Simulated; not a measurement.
# PNHF at 2 levels of theory: results, times and hardware

PNHF has 4 atoms, and is taken here with a charge of −1 and with spin multiplicity 2. A run at the r²SCAN-D4/def2-SVPD level (75 basis functions) finished in 1.2 s, on 1 thread of an AMD EPYC 9R45 (Zen 5).

Neighbour distances: P–N 1.53 Å, N–H 1.07 Å. No bond of normal length joins F and PNH, which come within 1.48 Å. Single points, run with an electronic-structure code. Settings: unrestricted. Each one ran with 1 thread of an AMD EPYC 9R45 (Zen 5).
- r²SCAN-D4 (def2-SVPD, 75 functions; no search from other starts): 1.2 s; energy −496.23224 hartree
- HF (STO-3G, 20 functions): 0.20 s; energy −488.91289 hartree

No ratio is drawn from the two times, since the runs differ in settings. ⟨S²⟩ of the unrestricted determinant reaches 1.28, against 0.75 for a pure spin state.

The r²SCAN-D4/def2-SVPD run was launched with `dft run input.yaml --threads 1 --pin off --max-ram 2610MiB --events-out events.jsonl --progress --plain --runs-dir runs`.

Times are wall-clock times, each measured once on a shared host, where other jobs can slow it. The program was a development build of December 2026, and later builds may differ in speed. Unless noted, its times include a search for a lower state from other starts. The results hold for the settings shown, and need not be converged.
